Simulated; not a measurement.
# How long does r²SCAN take for C5H8OSi?

C5H8OSi (SMILES CC1=CC=C(O)[SiH2]1) has 15 atoms, and is taken here as neutral and with spin multiplicity 1. A run at the r²SCAN-D4/def2-SVP level (142 basis functions) took 2.8 s, on 2 threads of an Intel Xeon at 2.7 GHz. Every run below took under ten seconds.

Neighbour distances include: Si–C 1.88 to 1.90 Å, C–O 1.37 Å, C–C 1.34 to 1.49 Å, Si–H 1.47 Å. Single points, run with an electronic-structure code. Each run used 2 threads of an Intel Xeon at 2.7 GHz.
- r²SCAN-D4 (def2-SVP, 142 functions; no search from other starts): 2.8 s; energy −559.54580 hartree, HOMO–LUMO gap 3.01 eV
- HF (STO-3G, 47 functions): 0.43 s; energy −551.08005 hartree

No ratio is drawn from the two times, since the runs differ in settings.

The r²SCAN-D4/def2-SVP run was launched with `dft run input.yaml --threads 2 --pin off --max-ram 5220MiB --events-out events.jsonl --progress --plain --runs-dir runs`.

Each time is the wall time of a single run on a shared host, where other jobs can slow it. The program was a development build of December 2026, and later builds may differ in speed. Unless noted, its times include a search for a lower state from other starts. Results belong to these settings; their convergence is not shown here.
